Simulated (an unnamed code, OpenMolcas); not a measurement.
C5H8: results and run times by method

C5H8 (SMILES C1=CCCC1) has 13 atoms, and is taken here as neutral and with spin multiplicity 3, which need not be its ground state. A run at the CCSD(T)/def2-SVP level (110 basis functions) took 4.2 min in the unnamed code, on 1 thread of an Arm Neoverse V1.

Neighbour distances: C–C 1.33 to 1.54 Å, C–H 1.08 to 1.10 Å. Single points, run with the unnamed code. Settings: def2-SVP (110 functions); unrestricted. Each one ran with 1 thread of an Arm Neoverse V1.

Method   Energy (hartree)  Correlation energy (hartree)  Wall time  Notes
BLYP     −194.89762        –                             16 s
PBE      −194.74902        –                             18 s
r²SCAN   −194.90559        –                             29 s
HF       −193.70919        –                             10 s
B3LYP    −195.02494        –                             20 s
PBE0     −194.79154        –                             21 s
ωB97M-V  −194.90784        –                             2.7 min
B2PLYP   −194.78524        –                             24 s       5 frozen orbitals
MP2      −194.34789        −0.63869                      11 s       5 frozen orbitals
RPA@PBE  −194.75806        −1.08835                      33 s       5 frozen orbitals
CCSD(T)  −194.43323        −0.72403                      4.2 min    5 frozen orbitals

No ratio to PBE is drawn for the higher levels, because of different settings or searches for a lower state. MP2 gives 88 % of the correlation energy of CCSD(T).

The geometry is the same as above. Single points, computed with OpenMolcas 26.06. Settings: def2-SVP (110 functions); unrestricted. Each one ran with 1 thread of an Arm Neoverse V1.

Method  Energy (hartree)  Dipole (D)
PBE     −194.74902        0.52
r²SCAN  −194.90559        0.41
HF      −193.70919        0.16
PBE0    −194.79154        0.39

The CCSD(T) run was launched with:
    dft run molecule.yaml --threads 1 --pin off --max-ram 3480MiB --events-out events.jsonl --progress --plain --runs-dir runs

Each time is the wall time of a single run on a shared host, where other jobs can slow it. The times of the unnamed code are those of a development build of December 2026. Unless noted, its times include a search for a lower state from other starts. The results hold for the settings shown, and need not be converged.
